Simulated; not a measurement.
# C2H4BF2: results and run times by method

C2H4BF2 has 9 atoms, and is taken here with a charge of +1 and with spin multiplicity 1. A run at the MP2/def2-TZVPP level (211 basis functions) needed 15 s, on 1 thread of an AMD EPYC (Zen 3).

Neighbour distances: B–F 1.30 to 1.31 Å, C–C 1.39 Å, B–C 1.62 Å, C–H 1.09 to 1.32 Å. Single points, run with an electronic-structure code. Each run used 1 thread of an AMD EPYC (Zen 3).

| Method | Basis | Energy (hartree) | Correlation energy (hartree) | HOMO–LUMO gap (eV) | Wall time | Notes |
| --- | --- | --- | --- | --- | --- | --- |
| PBE0 | def2-TZVPD (227 functions) | −302.72224 | – | 7.60 | 25 s | also forces |
| MP2 | def2-TZVPP (211 functions) | −302.44997 | −0.89432 | – | 15 s | 5 frozen orbitals |
| CCSD(T) | def2-SVP (90 functions) | −301.94187 | −0.75381 | – | 26 s | 5 frozen orbitals |

No ratio to PBE0/def2-TZVPD is drawn for MP2/def2-TZVPP or CCSD(T)/def2-SVP, since the runs differ in settings.

The MP2/def2-TZVPP run was launched with `dft run input.yaml --threads 1 --pin off --max-ram 2610MiB --events-out events.jsonl --progress --plain --runs-dir runs`.

Each time is the wall time of a single run on a shared host, where other jobs can slow it. The times of the program are those of a development build of December 2026. Unless noted, its times include a search for a lower state from other starts. The results hold for the settings shown, and need not be converged.
